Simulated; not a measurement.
BH3O2BrCl at 12 levels of theory: results, times and hardware

BH3O2BrCl has 8 atoms, and is taken here as neutral and with spin multiplicity 1. A run at the CCSD(T)/def2-TZVPP level (225 basis functions) needed 19 s, on 8 threads of an Intel Xeon 6975P-C (Granite Rapids). Every run below took under a minute.

Neighbour distances: B–Br 1.97 Å, B–O 1.34 Å, Cl–H 1.29 Å, O–H 0.96 Å. No bond of normal length joins BH2O2Br and HCl, which come within 2.57 Å. The geometry need not be a minimum. Single points, run with an electronic-structure code. Each one ran with 8 threads of an Intel Xeon 6975P-C (Granite Rapids).

Method     Basis                       Energy (hartree)  Correlation energy (hartree)  HOMO–LUMO gap (eV)  Wall time  Notes
BLYP-D4    def2-TZVPP (225 functions)  −3211.70501       –                             –                   0.60 s
PBE-D4     def2-TZVPP (225 functions)  −3210.93815       –                             –                   0.55 s
B97M-V     def2-TZVPP (225 functions)  −3211.09128       –                             –                   1.6 s
r²SCAN-D4  def2-TZVPP (225 functions)  −3211.57552       –                             –                   1.1 s
HF         STO-3G (45 functions)       −3173.16716       –                             –                   0.10 s
B3LYP-D4   def2-TZVPP (225 functions)  −3211.76714       –                             –                   0.80 s
PBE0-D4    def2-TZVPP (225 functions)  −3211.06879       –                             9.12                0.90 s
ωB97M-V    def2-TZVPP (225 functions)  −3211.48668       –                             –                   1.9 s
B2PLYP     def2-TZVPP (225 functions)  −3211.07617       –                             –                   1.4 s      17 frozen orbitals
MP2        def2-QZVPP (420 functions)  −3209.83790       −1.44148                      –                   4.9 s      17 frozen orbitals
RPA@PBE    def2-TZVPP (225 functions)  −3209.89591       −1.62920                      –                   1.2 s      17 frozen orbitals
CCSD(T)    def2-TZVPP (225 functions)  −3209.45186       −1.12597                      –                   19 s       17 frozen orbitals

With matching settings and hardware, B2PLYP/def2-TZVPP took about 0.85 times as long as B97M-V/def2-TZVPP, RPA@PBE/def2-TZVPP about 0.76 times and CCSD(T)/def2-TZVPP about 11 times. A ratio under one can come from fewer iterations or a quieter host. No ratio to B97M-V/def2-TZVPP is drawn for B3LYP-D4/def2-TZVPP, PBE0-D4/def2-TZVPP or MP2/def2-QZVPP, because of different settings or a very short run.

The CCSD(T)/def2-TZVPP run was launched with:
    dft run in.yaml --threads 8 --pin off --events-out ev --progress --plain --max-ram 19148MiB

Times are wall-clock times, each measured once on a host shared with other jobs, which makes it rough. The program was a development build of December 2026, and later builds may differ in speed. Unless noted, its times include a search for a lower state from other starts. The results hold for the settings shown, and need not be converged.
